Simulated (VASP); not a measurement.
# The cost of calculations on Li16Cl15

The system is a supercell of composition Li16Cl15. A run at the r²SCAN level (31 atoms, 3×3×3 k mesh) needed 7.1 min in VASP, on one NVIDIA H100 GPU and 4 MPI ranks on an AMD EPYC 7R13 (Zen 3).

Cell: 31 atoms, edges of 8.901 Å, angles of 109.5°, 17.51 Å³ per atom. Single point with forces, stress, populations and fields on a grid, computed with VASP 6.6.1. Settings: plane waves to 720 eV with PAW (Cl, Li_sv); a 3×3×3 k mesh; spin-polarised. r²SCAN took 7.1 min on one NVIDIA H100 GPU and 4 MPI ranks on an AMD EPYC 7R13 (Zen 3). Result: gap 1.20 eV, pressure −1.1 GPa, largest force 0.033 eV/Å, net moment 1.00 μB.

The time of r²SCAN includes a first step with PBE, which took 2.7 min. A busy host probably lengthened the run of r²SCAN.

Another structure of this composition: 31 atoms, edges of 8.918 Å, angles of 109.5°, 17.61 Å³ per atom. Single point with forces, stress, populations and fields on a grid, run with VASP 6.6.1. Settings: plane waves to 520 eV with PAW (Cl, Li_sv); a 1×1×1 k mesh; spin-polarised; total moment held. PBE took 2.6 min with 1 MPI rank on an AMD EPYC 9R45 (Zen 5). Result: largest force 0.115 eV/Å, net moment 1.00 μB.

Each step of the r²SCAN run was launched with `mpirun -np 4 vasp_std > vasp.out`.

Times are wall-clock times, each measured once on a host shared with other jobs, which makes it rough. Other jobs may have used the GPU too. Gaps lie between the cell's highest filled and lowest empty level on the k mesh. The 1×1×1 mesh is coarse, and a denser one would cost more. Results belong to these settings; their convergence is not shown here.
